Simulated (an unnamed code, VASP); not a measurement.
# What PBE and HSE06 cost for Li

The system is a crystal of composition Li. A relaxation of cell and atoms at the HSE06-D3(BJ) level (1 atom, 5×5×5 k mesh) finished in 84 s in VASP, with 1 MPI rank on an Intel Xeon Platinum 8488C (Sapphire Rapids).

Starting cell: 1 atom, space group Fm-3m, edges of 3.114 Å, angles of 60°, 21.35 Å³ per atom. Relaxations of cell and atoms, computed with VASP 6.6.1. Settings: plane waves to 600 eV with PAW (Li_sv); no spin polarisation.

| Method | k mesh | Relaxed volume (Å³/atom) | Gap (eV) | Wall time | Hardware | Notes |
| --- | --- | --- | --- | --- | --- | --- |
| LDA | 10×10×10 | 18.76 | none | 22 s | 1 MPI rank, Intel Xeon Platinum 8259CL (Cascade Lake) |  |
| PBE | 10×10×10 | 20.07 | none | 14 s | 1 MPI rank, Intel Xeon Platinum 8259CL (Cascade Lake) |  |
| r²SCAN | 10×10×10 | 20.79 | none | 3.0 min | 1 MPI rank, Intel Xeon Platinum 8259CL (Cascade Lake) |  |
| HSE06-D3(BJ) | 5×5×5 | 17.65 | none | 84 s | 1 MPI rank, Intel Xeon Platinum 8488C (Sapphire Rapids) | PRECFOCK = Fast |

No ratio to PBE is drawn for r²SCAN or HSE06-D3(BJ), because of different hardware or settings or possibly different numbers of steps. The cell relaxes to 20.79 Å³ per atom with r²SCAN, against 20.07 with PBE. The times of r²SCAN and HSE06-D3(BJ) include a first step with PBE, which took 6.3 s and 2.8 s.

The cell is the same as at the start above. Single points with forces and stress, run with the unnamed code. Settings: no spin polarisation.

| Method | Basis | k mesh | Gap (eV) | Pressure (GPa) | Hardware | Notes |
| --- | --- | --- | --- | --- | --- | --- |
| PBE | all-electron LAPW | 5×5×5 | none | −0.8 | 1 thread, Intel Xeon Platinum 8488C (Sapphire Rapids) |  |
| r²SCAN | PAW, 500 eV | 8×8×8 | none | −0.2 | 4 threads, AMD EPYC 9R45 (Zen 5) |  |
| r²SCAN0 | PAW, 500 eV | 5×5×5 | none | −0.2 | 2 threads, Intel Xeon Platinum 8375C (Ice Lake) | also fields on a grid |

No ratio to PBE is drawn for r²SCAN or r²SCAN0, since the runs differ in hardware and settings.

Each step of the HSE06-D3(BJ) run was launched with `mpirun -np 1 vasp_std > vasp.out`.

Times are wall-clock times, each measured once on a host shared with other jobs, which makes it rough. The unnamed code was a development build of December 2026. The 5×5×5 mesh is coarse, and a denser one would cost more. The results hold for the settings shown, and need not be converged.
